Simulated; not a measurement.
# Timings for C2H10AlClOSi: HF and r²SCAN

C2H10AlClOSi has 16 atoms, and is taken here as neutral and with spin multiplicity 1. A run at the r²SCAN-D4/def2-SVP level (146 basis functions) finished in 1.9 s, on 2 threads of an Intel Xeon 6975P-C (Granite Rapids). Every run below took under ten seconds.

Neighbour distances include: Si–Cl 2.00 Å, Si–O 1.68 Å, Al–O 1.88 Å, Si–C 1.91 Å. Single points, computed with an electronic-structure code. Each run used 2 threads of an Intel Xeon 6975P-C (Granite Rapids).
- r²SCAN-D4 (def2-SVP, 146 functions; no search from other starts): 1.9 s; energy −1149.05644 hartree, HOMO–LUMO gap 5.82 eV
- HF (STO-3G, 52 functions): 0.26 s; energy −1133.75621 hartree

No ratio is drawn from the two times, since the runs differ in settings.

The r²SCAN-D4/def2-SVP run was launched with `dft run input.yaml --threads 2 --pin off --max-ram 6090MiB --events-out events.jsonl --progress --plain --runs-dir runs`.

Each time is the wall time of a single run on a shared host, where other jobs can slow it. The times of the program are those of a development build of December 2026. Unless noted, its times include a search for a lower state from other starts. Results belong to these settings; their convergence is not shown here.
